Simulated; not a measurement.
How long does RPA@PBE take for C4H16CrF2N4?

C4H16CrF2N4 has 27 atoms, and is taken here with a charge of +1 and with spin multiplicity 4, which need not be its ground state. A run at the RPA@PBE/def2-TZVP level (451 basis functions) needed 6.5 s, on one NVIDIA H100 GPU and 2 threads of an AMD EPYC 7R13 (Zen 3), building on an earlier run.

Neighbour distances include: Cr–F 1.84 Å, Cr–N 2.10 Å, C–N 1.48 Å, C–C 1.52 Å. Single points, computed with an electronic-structure code. Settings: def2-TZVP (451 functions); unrestricted; no search from other starts; started from an earlier run.

Method     Energy (hartree)  Correlation energy (hartree)  Wall time  Hardware                                            Notes
PBE-D4     −1624.60739       –                             5.5 s      1 × NVIDIA H100 + 2 threads, AMD EPYC 7R13 (Zen 3)  density fitting; also forces
r²SCAN-D4  −1625.18431       –                             6.0 s      1 × NVIDIA H100 + 2 threads, AMD EPYC 7R13 (Zen 3)  density fitting
PBE0-D4    −1624.65470       –                             37 s       8 threads, Arm Neoverse V2
MP2        −1623.44419       −2.40196                      4.2 s      1 × NVIDIA H100 + 2 threads, AMD EPYC 7R13 (Zen 3)  15 frozen orbitals
RPA@PBE    −1624.68403       −3.85369                      6.5 s      1 × NVIDIA H100 + 2 threads, AMD EPYC 7R13 (Zen 3)  15 frozen orbitals

No ratio to PBE-D4 is drawn for the higher levels, since the runs differ in hardware or settings.

The RPA@PBE run was launched with:
    dft run in.yaml --threads 2 --pin off --events-out ev --progress --plain --max-ram 22528MiB --backend cuda --devices 0, --max-vram 18GiB

Each time is the wall time of a single run on a host shared with other jobs, which makes it rough. Other jobs may have used the GPU too. The program was a development build of December 2026, and later builds may differ in speed. The results hold for the settings shown, and need not be converged.
